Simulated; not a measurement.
# The cost of calculations on CH7AlN2O

CH7AlN2O has 12 atoms, and is taken here as neutral and with spin multiplicity 1. A run at the CCSD(T)/def2-TZVPP level (264 basis functions) took 2.5 min, on 4 threads of an Arm Neoverse V2. Every run below took under five minutes.

Neighbour distances include: Al–O 1.75 Å, Al–N 1.98 Å, C–N 1.28 to 1.34 Å, Al–H 1.60 to 1.61 Å. Single points, computed with an electronic-structure code. Hardware for each run: 4 threads of an Arm Neoverse V2.

| Method | Basis | Energy (hartree) | Correlation energy (hartree) | HOMO–LUMO gap (eV) | Dipole (D) | Wall time | Notes |
| --- | --- | --- | --- | --- | --- | --- | --- |
| LDA | def2-TZVPP (264 functions) | −466.77865 | – | 3.48 | – | 1.1 s |  |
| revPBE-D4 | def2-TZVPP (264 functions) | −469.55355 | – | 3.68 | – | 2.0 s |  |
| B97M-V | def2-TZVPP (264 functions) | −469.56454 | – | 4.32 | – | 7.5 s |  |
| r²SCAN-D4 | def2-TZVPP (264 functions) | −469.51058 | – | 4.14 | 7.93 | 4.0 s | also forces |
| HF | ANO-RCC-VTZP (252 functions) | −468.38252 | – | – | – | 5.5 s | unrestricted |
| CAM-B3LYP-D4 | def2-TZVPP (264 functions) | −469.57965 | – | 8.56 | – | 2.7 s |  |
| HSE06-D4 | def2-TZVPP (264 functions) | −469.27123 | – | 5.19 | – | 2.6 s |  |
| PBE0-D4 | def2-TZVPP (264 functions) | −469.28951 | – | 5.98 | – | 2.3 s |  |
| B2PLYP | def2-TZVPP (264 functions) | −469.37058 | – | – | – | 4.6 s | 9 frozen orbitals |
| MP2 | cc-pVTZ-DK (252 functions) | −469.27597 | −0.91623 | – | – | 6.5 s | 9 frozen orbitals; also forces |
| RPA@PBE | def2-TZVPP (264 functions) | −469.23048 | −1.48056 | – | – | 7.5 s | 9 frozen orbitals |
| CCSD(T) | def2-TZVPP (264 functions) | −468.79461 | −0.98387 | – | – | 2.5 min | 9 frozen orbitals |

At the same numerical settings on the same kind of machine, B2PLYP/def2-TZVPP took about 4.1 times as long as LDA/def2-TZVPP, RPA@PBE/def2-TZVPP about 6.8 times and CCSD(T)/def2-TZVPP about 140 times. No ratio to LDA/def2-TZVPP is drawn for r²SCAN-D4/def2-TZVPP or MP2/cc-pVTZ-DK, since the runs differ in settings.

The CCSD(T)/def2-TZVPP run was launched with `dft run in.yaml --threads 4 --pin off --events-out ev --progress --plain --max-ram 10444MiB`.

Times are wall-clock times, each measured once on a shared host, where other jobs can slow it. The times of the program are those of a development build of December 2026. Unless noted, its times include a search for a lower state from other starts. The results hold for the settings shown, and need not be converged.
